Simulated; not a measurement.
# How long does CCSD(T) take for C2H3ClF?

C2H3ClF has 7 atoms, and is taken here with a charge of +1 and with spin multiplicity 1. A run at the CCSD(T)/def2-TZVPP level (177 basis functions) took 57 s, on 2 threads of an Arm Neoverse V1. Every run below took under a minute.

Neighbour distances: Cl–F 1.61 Å, C–Cl 1.70 Å, C–C 1.34 Å, C–H 1.08 to 1.09 Å. Single points, run with an electronic-structure code. Settings: def2-TZVPP (177 functions). Each one ran with 2 threads of an Arm Neoverse V1.

| Method | Energy (hartree) | Correlation energy (hartree) | HOMO–LUMO gap (eV) | Wall time | Notes |
| --- | --- | --- | --- | --- | --- |
| PBE-D4 | −637.31747 | – | – | 1.8 s |  |
| r²SCAN-D4 | −637.57091 | – | – | 3.8 s |  |
| B3LYP-D4 | −637.71084 | – | – | 2.7 s |  |
| PBE0-D4 | −637.34743 | – | 5.71 | 2.8 s |  |
| ωB97M-V | −637.59986 | – | – | 8.5 s |  |
| CCSD(T) | −636.87039 | −0.82488 | – | 57 s | 8 frozen orbitals |

With matching settings and hardware, r²SCAN-D4 took about 2.1 times as long as PBE-D4, ωB97M-V about 4.7 times and CCSD(T) about 31 times.

The CCSD(T) run was launched with `dft run in.yaml --threads 2 --pin off --events-out ev --progress --plain --max-ram 4352MiB`.

Times are wall-clock times, each measured once on a host shared with other jobs, which makes it rough. The program was a development build of December 2026, and later builds may differ in speed. Unless noted, its times include a search for a lower state from other starts. Results belong to these settings; their convergence is not shown here.
